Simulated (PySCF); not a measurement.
# How long does PBE0 take for EuNH3?

EuNH3 has 5 atoms, and is taken here with a charge of +3 and with spin multiplicity 1. A run at the PBE0 level (62 basis functions) needed 1.5 s in PySCF, on 2 threads of an Arm Neoverse V2, building on an earlier run.

Neighbour distances: Eu–N 2.38 Å, N–H 1.05 Å. Single points with forces, computed with PySCF 2.14.0. Settings: Eu lcecp-1-SVP with ECP52, N def2-SVP, H def2-SVP (62 functions); density fitting; 6 f electrons in the core, outside the multiplicity; started from an earlier run. Hardware for each run: 2 threads of an Arm Neoverse V2.
- BLYP: 1.7 s; energy −90.47058 hartree, HOMO–LUMO gap 4.60 eV
- r²SCAN: 2.3 s; energy −90.50591 hartree, HOMO–LUMO gap 5.71 eV
- HF: 0.70 s; energy −89.83706 hartree, HOMO–LUMO gap 14.40 eV
- PBE0: 1.5 s; energy −90.45037 hartree, HOMO–LUMO gap 7.21 eV

No ratio to BLYP is drawn for r²SCAN or PBE0, because of a start from an earlier run.

The PBE0 run was launched with `OMP_NUM_THREADS=2 python run.py`.

Each time is the wall time of a single run on a host shared with other jobs, which makes it rough. Results belong to these settings; their convergence is not shown here.
